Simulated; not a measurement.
# How long does r²SCAN take for GaGeSiH4?

GaGeSiH4 has 7 atoms, and is taken here as neutral and with spin multiplicity 2. A run at the r²SCAN-D4/def2-SVP level (102 basis functions) took 3.3 s, on 2 threads of an Arm Neoverse V2. Every run below took under ten seconds.

Neighbour distances: Ge–Si 2.47 Å, Ge–H 1.83 Å, Si–H 1.52 Å. No bond of normal length joins Ga, GeSiH3 and H, which come within 1.91 Å. Single points, run with an electronic-structure code. Settings: unrestricted. Hardware for each run: 2 threads of an Arm Neoverse V2.
- r²SCAN-D4 (def2-SVP, 102 functions; no search from other starts): 3.3 s; energy −4293.02978 hartree
- HF (STO-3G, 49 functions): 8.7 s; energy −4240.44866 hartree

No cost ratio is given, since the runs differ in settings. ⟨S²⟩ of the unrestricted determinant reaches 1.49, against 0.75 for a pure spin state.

The r²SCAN-D4/def2-SVP run was launched with `dft run input.yaml --threads 2 --pin off --max-ram 4350MiB --events-out events.jsonl --progress --plain --runs-dir runs`.

Each time is the wall time of a single run on a shared host, where other jobs can slow it. The times of the program are those of a development build of December 2026. Unless noted, its times include a search for a lower state from other starts. Results belong to these settings; their convergence is not shown here.
